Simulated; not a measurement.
# AlSiH4O: results and run times by method

AlSiH4O has 7 atoms, and is taken here as neutral and with spin multiplicity 2. A run at the CCSD(T)/def2-TZVPP level (171 basis functions) needed 63 s, on 2 threads of an Arm Neoverse V2. Every run below took under five minutes.

Neighbour distances: Al–O 1.69 Å, Si–H 1.48 to 1.49 Å, O–H 0.95 Å. No bond of normal length joins AlHO and SiH3, which come within 3.08 Å. Single points, computed with an electronic-structure code. Settings: def2-TZVPP (171 functions); unrestricted. Each one ran with 2 threads of an Arm Neoverse V2.

| Method | Energy (hartree) | Correlation energy (hartree) | Wall time | Notes |
| --- | --- | --- | --- | --- |
| PBE-D4 | −609.20368 | – | 2.6 s |  |
| r²SCAN-D4 | −609.47683 | – | 7.0 s |  |
| B3LYP-D4 | −609.63326 | – | 3.2 s |  |
| PBE0-D4 | −609.25334 | – | 3.5 s |  |
| ωB97M-V | −609.50306 | – | 11 s |  |
| CCSD(T) | −608.55805 | −0.47430 | 63 s | 11 frozen orbitals |

No ratio to PBE-D4 is drawn for the higher levels, because of different settings or searches for a lower state.

The CCSD(T) run was launched with `dft run in.yaml --threads 2 --pin off --events-out ev --progress --plain --max-ram 4352MiB`.

Each time is the wall time of a single run on a host shared with other jobs, which makes it rough. The times of the program are those of a development build of December 2026. Unless noted, its times include a search for a lower state from other starts. Results belong to these settings; their convergence is not shown here.
